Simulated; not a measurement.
# Timings for GaB31As32: r²SCAN and HSE06

The system is a supercell of composition GaB31As32 with a charge of +1 per cell. A run at the HSE06 level (64 atoms, 1×1×1 shifted k mesh) needed 57 s, on one NVIDIA GB300 GPU and 8 threads of an Arm Neoverse V2. Every run below took under a minute.

Cell: 64 atoms, edges of 9.536 Å, angles of 90°, 13.55 Å³ per atom. Single points with forces, populations and analysis of states, run with an electronic-structure code. Settings: a 1×1×1 shifted k mesh; spin-polarised; symmetry off. Hardware for each run: one NVIDIA GB300 GPU and 8 threads of an Arm Neoverse V2.
- r²SCAN (plane waves to 500 eV with PAW): 7.8 s; gap 0.10 eV, largest force 0.169 eV/Å, net moment 0.99 μB
- HSE06 (plane waves to 420 eV with PAW): 57 s; largest force 0.071 eV/Å

No cost ratio is given, since the runs differ in settings. At one k point in this cell, the results of HSE06 may be off.

The HSE06 run was launched with `dft run in.yaml --threads 8 --pin off --max-ram 118750MiB --runs-dir r --events-out ev --progress --plain --backend cuda --devices 0,`.

Each time is the wall time of a single run on a host shared with other jobs, which makes it rough. Other jobs may have used the GPU too. The program was a development build of December 2026, and later builds may differ in speed. With spin, its times can include a search for a lower state. Gaps lie between the cell's highest filled and lowest empty level on the k mesh. The results hold for the settings shown, and need not be converged.
